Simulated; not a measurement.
What PBE and CCSDT(Q) cost for TaH3

TaH3 has 4 atoms, and is taken here as neutral and with spin multiplicity 5, which need not be its ground state. A run at the CCSDT(Q)/def2-SVP level (47 basis functions) finished in 18 s, on 1 thread of an AMD EPYC 9R45 (Zen 5). Every run below took under a minute.

Neighbour distances: Ta–H 1.81 to 2.07 Å. Single points, run with an electronic-structure code. Settings: unrestricted; core potential.

Method    Basis                      Energy (hartree)  Correlation energy (hartree)  Wall time  Hardware                                            Notes
PBE       def2-SVP (47 functions)    −58.62356         –                             7.0 s      1 thread, AMD EPYC 9R45 (Zen 5)
r²SCAN    def2-SVP (47 functions)    −58.63578         –                             12 s       1 thread, AMD EPYC 9R45 (Zen 5)
HF        def2-SVP (47 functions)    −57.98231         –                             0.48 s     1 thread, AMD EPYC 9R45 (Zen 5)
B3LYP     def2-SVP (47 functions)    −58.62988         –                             5.5 s      1 thread, AMD EPYC 9R45 (Zen 5)
PBE0      def2-SVP (47 functions)    −58.59062         –                             6.0 s      1 thread, AMD EPYC 9R45 (Zen 5)
ωB97M-V   def2-SVP (47 functions)    −58.49254         –                             31 s       1 thread, AMD EPYC 9R45 (Zen 5)
B2PLYP    def2-SVP (47 functions)    −58.39750         –                             7.5 s      1 thread, AMD EPYC 9R45 (Zen 5)                     4 frozen orbitals
RPA@PBE   def2-SVP (47 functions)    −58.19585         −0.22902                      12 s       1 thread, AMD EPYC 9R45 (Zen 5)                     4 frozen orbitals
CCSD(T)   def2-SVP (47 functions)    −58.10113         −0.11881                      6.0 s      1 thread, AMD EPYC 9R45 (Zen 5)                     4 frozen orbitals
CCSD(T)   def2-TZVPP (98 functions)  −58.14899         −0.14588                      34 s       1 × NVIDIA H100 + 2 threads, AMD EPYC 7R13 (Zen 3)  4 frozen orbitals
CCSDT(Q)  def2-SVP (47 functions)    −58.10178         −0.11947                      18 s       1 thread, AMD EPYC 9R45 (Zen 5)                     4 frozen orbitals

No ratio to PBE/def2-SVP is drawn for the higher levels, because of different hardware or settings or searches for a lower state. CCSDT(Q)/def2-SVP lies 0.65 millihartree below CCSD(T)/def2-SVP.

The CCSDT(Q)/def2-SVP run was launched with:
    dft run in.yaml --threads 1 --pin off --events-out ev --progress --plain --max-ram 2393MiB

Times are wall-clock times, each measured once on a shared host, where other jobs can slow it. Other jobs may have used the GPU too. The times of the program are those of a development build of December 2026. Unless noted, its times include a search for a lower state from other starts. Results belong to these settings; their convergence is not shown here.
